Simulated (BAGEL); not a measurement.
# VH2Cl2 at 3 levels of theory: results, times and hardware

VH2Cl2 has 5 atoms, and is taken here with a charge of −1 and with spin multiplicity 1. A run at the B3LYP/def2-SVPD level (104 basis functions) took 34 s in BAGEL, on 1 thread of an Intel Xeon 6975P-C (Granite Rapids). Every run below took under a minute.

Neighbour distances: V–Cl 1.97 Å, V–H 1.51 Å. Single points, run with BAGEL 1.2.2. Settings: def2-SVPD (104 functions); density fitting with qzvpp-jkfit. Hardware for each run: 1 thread of an Intel Xeon 6975P-C (Granite Rapids).

| Method | Energy (hartree) | HOMO–LUMO gap (eV) | Wall time |
| --- | --- | --- | --- |
| HF | −1862.61458 | 9.82 | 4.8 s |
| B3LYP | −1865.29663 | 2.31 | 34 s |
| PBE0 | −1864.72471 | 2.82 | 17 s |

On like hardware and at like settings, PBE0 took about 3.4 times as long as HF. The highest filled level lies above zero in at least one run, where the extra charge is then held only by the finite basis.

The B3LYP run was launched with `BAGEL_NUM_THREADS=1 BAGEL job.json > job.out`.

Each time is the wall time of a single run on a host shared with other jobs, which makes it rough. The results hold for the settings shown, and need not be converged.
